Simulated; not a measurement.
Timings for SnN3H2F: HF and r²SCAN

SnN3H2F (SMILES N#N.[H][N]=[Sn]([H])[F]) has 7 atoms, and is taken here as neutral and with spin multiplicity 1. A run at the r²SCAN-D4/def2-SVP level (92 basis functions) needed 2.8 s, on 1 thread of an Intel Xeon Platinum 8259CL (Cascade Lake). Every run below took under ten seconds.

Neighbour distances include: Sn–F 1.95 Å, Sn–N 1.88 Å, N–N 1.09 Å, Sn–H 1.75 Å. No bond of normal length joins SnNH2F and N2, which come within 2.71 Å. Single points, run with an electronic-structure code. Each one ran with 1 thread of an Intel Xeon Platinum 8259CL (Cascade Lake).

Method     Basis                    Energy (hartree)  HOMO–LUMO gap (eV)  Wall time  Notes
r²SCAN-D4  def2-SVP (92 functions)  −479.29672        3.19                2.8 s      no search from other starts; core potential
HF         STO-3G (49 functions)    −6223.60634       –                   1.1 s

No cost ratio is given, since the runs differ in settings.

The r²SCAN-D4/def2-SVP run was launched with:
    dft run input.yaml --threads 1 --pin off --max-ram 2610MiB --events-out events.jsonl --progress --plain --runs-dir runs

Each time is the wall time of a single run on a shared host, where other jobs can slow it. The program was a development build of December 2026, and later builds may differ in speed. Unless noted, its times include a search for a lower state from other starts. Results belong to these settings; their convergence is not shown here.
